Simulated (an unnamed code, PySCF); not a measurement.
# How long does CCSD(T) take for C6H5BrS?

C6H5BrS (SMILES Sc1ccc(Br)cc1) has 13 atoms, and is taken here as neutral and with spin multiplicity 1. A run at the CCSD(T)/def2-SVP level (159 basis functions) took 71 s in the unnamed code, on 4 threads of an Arm Neoverse V1.

Neighbour distances include: C–Br 1.91 Å, C–S 1.78 Å, C–C 1.40 to 1.41 Å, S–H 1.35 Å. Single points, computed with the unnamed code. Each one ran with 4 threads of an Arm Neoverse V1.

| Method | Basis | Energy (hartree) | Correlation energy (hartree) | Wall time | Notes |
| --- | --- | --- | --- | --- | --- |
| MP2 | def2-TZVPP (346 functions) | −3201.54902 | −1.39689 | 17 s | 20 frozen orbitals |
| CCSD(T) | def2-SVP (159 functions) | −3200.68053 | −1.23281 | 71 s | 20 frozen orbitals |

No ratio is drawn from the two times, since the runs differ in settings.

Another geometry was used too. Neighbour distances include: C–Br 1.91 Å, C–S 1.76 Å, C–C 1.38 to 1.39 Å, S–H 1.33 Å. TDDFT calculation with polarisability and fields on a grid, computed with PySCF 2.14.0 (with in-house routines). Settings: def2-SVPD (228 functions); density fitting; PBE0 (6 singlets and 2 triplets). Result: lowest singlet excitation 4.62 eV, HOMO–LUMO gap 5.65 eV.

Another geometry was used too. Neighbour distances include: C–Br 1.90 Å, C–S 1.76 Å, C–C 1.38 to 1.39 Å, S–H 1.33 Å. Single point, run with the unnamed code. Settings: def2-SVP (159 functions); no search from other starts. r²SCAN-D4 took 3.3 s on 4 threads of an Arm Neoverse V1. Result: energy −3203.22337 hartree.

The CCSD(T)/def2-SVP run was launched with `dft run input.yaml --threads 4 --pin off --max-ram 7830MiB --events-out events.jsonl --progress --plain --runs-dir runs`.

Each time is the wall time of a single run on a shared host, where other jobs can slow it. The times of the unnamed code are those of a development build of December 2026. Unless noted, its times include a search for a lower state from other starts. The results hold for the settings shown, and need not be converged.
